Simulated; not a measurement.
# The cost of calculations on CH5BN

CH5BN (SMILES CB[NH-]) has 8 atoms, and is taken here with a charge of −1 and with spin multiplicity 1. A run at the CCSD(T)/def2-TZVPPD level (196 basis functions) finished in 39 s, on 2 threads of an Arm Neoverse V2. Every run below took under a minute.

Neighbour distances include: B–N 1.37 Å, B–C 1.61 Å, N–H 1.02 Å, C–H 1.10 Å. Single points, computed with an electronic-structure code. Settings: def2-TZVPPD (196 functions). Hardware for each run: 2 threads of an Arm Neoverse V2.
- PBE-D4: 1.6 s; energy −120.63098 hartree
- r²SCAN-D4: 3.0 s; energy −120.71901 hartree
- B3LYP-D4: 2.2 s; energy −120.81759 hartree
- PBE0-D4: 1.8 s; energy −120.64319 hartree, HOMO–LUMO gap 4.50 eV
- ωB97M-V: 6.5 s; energy −120.73148 hartree
- CCSD(T) (3 frozen orbitals): 39 s; energy −120.53033 hartree, correlation energy −0.57213 hartree

With matching settings and hardware, r²SCAN-D4 took about 1.9 times as long as PBE-D4, ωB97M-V about 4.2 times and CCSD(T) about 25 times.

The CCSD(T) run was launched with `dft run in.yaml --threads 2 --pin off --events-out ev --progress --plain --max-ram 4352MiB`.

Each time is the wall time of a single run on a shared host, where other jobs can slow it. The program was a development build of December 2026, and later builds may differ in speed. Unless noted, its times include a search for a lower state from other starts. Results belong to these settings; their convergence is not shown here.
